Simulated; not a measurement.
# K2SbH5O6 at 2 levels of theory: results, times and hardware

The system is a periodic cell of composition K2SbH5O6. A run at the r²SCAN level (28 atoms, 5×4×3 k mesh) finished in 3.0 min, on 1 thread of an Arm Neoverse V2. Every run below took under five minutes.

Cell: 28 atoms, space group P-1, edges of 5.379, 6.685 and 9.245 Å, angles of 83.9°, 76° and 84.7°, 11.42 Å³ per atom. Single points with forces, stress, populations and field gradients, computed with an electronic-structure code. Settings: a 5×4×3 k mesh; no spin polarisation. Hardware for each run: 1 thread of an Arm Neoverse V2.

| Method | Basis | Gap (eV) | Pressure (GPa) | Largest force (eV/Å) | Wall time |
| --- | --- | --- | --- | --- | --- |
| PBE | PAW, 420 eV | 3.14 | 0.0 | 0.231 | 93 s |
| r²SCAN | PAW, 500 eV | 3.70 | −4.1 | 0.659 | 3.0 min |

No ratio is drawn from the two times, since the runs differ in settings.

The r²SCAN run was launched with `dft run input.yaml --threads 1 --pin off --max-ram 2560MiB --backend cpu --events-out ev --progress --plain --runs-dir out`.

Each time is the wall time of a single run on a host shared with other jobs, which makes it rough. The program was a development build of December 2026, and later builds may differ in speed. Gaps are read on the k mesh, which can miss the band edges. Results belong to these settings; their convergence is not shown here.
